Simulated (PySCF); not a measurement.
# The cost of calculations on C4H5O2

C4H5O2 (SMILES C=C(C)C(=O)[O-]) has 11 atoms, and is taken here with a charge of −1 and with spin multiplicity 1. A run at the CCSD(T)/aug-cc-pVDZ level (183 basis functions) needed 19 min in PySCF, on 4 threads of an Arm Neoverse V1.

Neighbour distances: C–O 1.25 to 1.26 Å, C–C 1.33 to 1.55 Å, C–H 1.08 to 1.09 Å. Single points, computed with PySCF 2.14.0. Hardware for each run: 4 threads of an Arm Neoverse V1.

| Method | Basis | Energy (hartree) | Correlation energy (hartree) | HOMO–LUMO gap (eV) | Wall time |
| --- | --- | --- | --- | --- | --- |
| PBE | def2-TZVPD (273 functions) | −305.69545 | – | 2.98 | 38 s |
| B3LYP | aug-cc-pVTZ (391 functions) | −306.05201 | – | 3.75 | 4.7 min |
| PBE0 | def2-TZVPD (273 functions) | −305.70077 | – | 5.16 | 54 s |
| MP2 | aug-cc-pVTZ (391 functions) | −305.49888 | −1.25741 | – | 4.8 min |
| CCSD(T) | aug-cc-pVDZ (183 functions) | −305.21944 | −1.04875 | – | 19 min |

At the same numerical settings on the same kind of machine, PBE0/def2-TZVPD took about 1.4 times as long as PBE/def2-TZVPD. No ratio to PBE/def2-TZVPD is drawn for B3LYP/aug-cc-pVTZ, MP2/aug-cc-pVTZ or CCSD(T)/aug-cc-pVDZ, since the runs differ in settings. The highest filled level lies above zero in at least one run, where the extra charge is then held only by the finite basis.

The CCSD(T)/aug-cc-pVDZ run was launched with `OMP_NUM_THREADS=4 python run.py`.

Each time is the wall time of a single run on a host shared with other jobs, which makes it rough. The results hold for the settings shown, and need not be converged.
